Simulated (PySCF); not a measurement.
# CH9GaSi2: results and run times by method

CH9GaSi2 (SMILES [CH3][Ga]([SiH3])[SiH3]) has 13 atoms, and is taken here as neutral and with spin multiplicity 3, which need not be its ground state. A run at the B3LYP/6-31G* level (100 basis functions) took 82 s in PySCF, on 1 thread of an Arm Neoverse V2. Every run below took under five minutes.

Neighbour distances: Ga–Si 2.42 Å, Ga–C 1.98 Å, Si–H 1.49 Å, C–H 1.09 to 1.10 Å. Single points, computed with PySCF 2.14.0. Settings: unrestricted. Each run used 1 thread of an Arm Neoverse V2.
- HF (3-21G, 75 functions): 1.6 s; energy −2531.36124 hartree, dipole 0.79 D
- B3LYP (6-31G*, 100 functions): 82 s; energy −2547.00789 hartree, dipole 0.39 D

No ratio is drawn from the two times, since the runs differ in settings.

The B3LYP/6-31G* run was launched with `OMP_NUM_THREADS=1 python input.py`.

Each time is the wall time of a single run on a shared host, where other jobs can slow it. Results belong to these settings; their convergence is not shown here.
